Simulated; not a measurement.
# C2H7B2N: results and run times by method

C2H7B2N has 12 atoms, and is taken here with a charge of +1 and with spin multiplicity 2. A run at the CCSD(T)/def2-SVP level (105 basis functions) needed 4.3 min, on 1 thread of an Arm Neoverse V1. Every run below took under five minutes.

Neighbour distances include: C–N 1.46 Å, C–C 1.54 Å, B–N 1.39 Å, B–C 1.51 to 1.64 Å. Single points, run with an electronic-structure code. Settings: unrestricted. Each run used 1 thread of an Arm Neoverse V1.
- BLYP (def2-SVP, 105 functions): 54 s; energy −184.26531 hartree
- PBE (def2-SVP, 105 functions): 47 s; energy −184.09863 hartree
- HF (def2-SVP, 105 functions): 20 s; energy −183.15615 hartree
- B3LYP (6-31G*, 89 functions): 48 s; energy −184.50453 hartree
- MP2 (def2-SVP, 105 functions; 5 frozen orbitals): 12 s; energy −183.71199 hartree, correlation energy −0.55584 hartree
- CCSD(T) (def2-SVP, 105 functions; 5 frozen orbitals): 4.3 min; energy −183.79510 hartree, correlation energy −0.63895 hartree

No ratio to PBE/def2-SVP is drawn for B3LYP/6-31G*, MP2/def2-SVP or CCSD(T)/def2-SVP, because of different settings or searches for a lower state. MP2/def2-SVP gives 87 % of the correlation energy of CCSD(T)/def2-SVP.

The CCSD(T)/def2-SVP run was launched with `dft run run.yaml --threads 1 --pin off --max-ram 2610MiB --events-out events.jsonl --progress --plain --runs-dir runs`.

Each time is the wall time of a single run on a host shared with other jobs, which makes it rough. The times of the program are those of a development build of December 2026. Unless noted, its times include a search for a lower state from other starts. Results belong to these settings; their convergence is not shown here.
